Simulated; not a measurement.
# What ωB97X and ωB97X-V cost for CH6AlNO

CH6AlNO has 10 atoms, and is taken here with a charge of +1 and with spin multiplicity 2. A run at the ωB97X-V/aug-pcseg-2 level (326 basis functions) took 3.7 min, on 2 threads of an Arm Neoverse N1.

Neighbour distances include: Al–O 2.01 Å, Al–N 1.77 Å, Al–C 1.94 Å, C–O 1.51 Å. Single points with forces, run with an electronic-structure code. Settings: unrestricted. Each one ran with 2 threads of an Arm Neoverse N1.
- ωB97X (pcseg-2, 208 functions): 28 s; energy −413.83484 hartree
- ωB97X-V (aug-pcseg-2, 326 functions): 3.7 min; energy −413.78819 hartree

No ratio is drawn from the two times, since the runs differ in settings.

The ωB97X-V/aug-pcseg-2 run was launched with `dft run in.yaml --threads 2 --pin off --events-out ev --progress --plain --max-ram 4352MiB`.

Each time is the wall time of a single run on a host shared with other jobs, which makes it rough. The program was a development build of December 2026, and later builds may differ in speed. Unless noted, its times include a search for a lower state from other starts. Results belong to these settings; their convergence is not shown here.
